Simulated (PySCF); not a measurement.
# How long does PBE0 take for C7H8ClF?

C7H8ClF (SMILES FC1C2C(CCl)C3C1C23) has 17 atoms, and is taken here as neutral and with spin multiplicity 1. An NMR calculation at the PBE0/pcSseg-1 level (200 basis functions) needed 32 s in PySCF, on 1 thread of an Intel Xeon Platinum 8559C (Emerald Rapids).

Neighbour distances: C–Cl 1.79 Å, C–F 1.38 Å, C–C 1.50 to 1.56 Å, C–H 1.07 to 1.09 Å. NMR calculations, computed with PySCF 2.14.0 (with in-house routines). Settings: density fitting.

| Method | Basis | Mean C shielding (ppm) | Mean H shielding (ppm) | HOMO–LUMO gap (eV) | Wall time | Hardware | Notes |
| --- | --- | --- | --- | --- | --- | --- | --- |
| PBE | IGLO-II (259 functions) | 136.0 | 28.68 | 6.06 | 31 s | 1 thread, Arm Neoverse V2 | continuum solvent, dimethylsulfoxide; also field gradients |
| PBE0 | pcSseg-1 (200 functions) | 140.7 | 28.61 | 8.46 | 32 s | 1 thread, Intel Xeon Platinum 8559C (Emerald Rapids) |  |

No ratio is drawn from the two times, since the runs differ in hardware and settings.

Each time is the wall time of a single run on a host shared with other jobs, which makes it rough. Results belong to these settings; their convergence is not shown here.
